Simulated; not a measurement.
# Timings for C3H5F2In: r²SCAN and PBE0

C3H5F2In (SMILES CC=[CH][In]([F])[F]) has 11 atoms, and is taken here as neutral and with spin multiplicity 3, which need not be its ground state. A run at the PBE0/def2-SVPD level (178 basis functions) took 13 s, on 2 threads of an Arm Neoverse V1. Every run below took under a minute.

Neighbour distances: In–F 1.95 to 1.97 Å, In–C 2.11 Å, C–C 1.34 to 1.49 Å, C–H 1.09 to 1.10 Å. Single point, computed with an electronic-structure code. Settings: def2-SVPD (178 functions); unrestricted; core potential. PBE0 took 13 s on 2 threads of an Arm Neoverse V1. Result: energy −506.47826 hartree.

Another geometry was used too. Neighbour distances: In–F 1.99 to 2.00 Å, In–C 2.22 Å, C–C 1.31 to 1.49 Å, C–H 1.08 to 1.09 Å. Single point, run with an electronic-structure code. Settings: def2-SVP (121 functions); unrestricted; no search from other starts; core potential. r²SCAN-D4 took 9.0 s on 2 threads of an Arm Neoverse V1. Result: energy −506.68501 hartree.

The PBE0/def2-SVPD run was launched with `dft run input.yaml --threads 2 --pin off --max-ram 5220MiB --events-out events.jsonl --progress --plain --runs-dir runs`.

Each time is the wall time of a single run on a host shared with other jobs, which makes it rough. The program was a development build of December 2026, and later builds may differ in speed. Unless noted, its times include a search for a lower state from other starts. The results hold for the settings shown, and need not be converged.
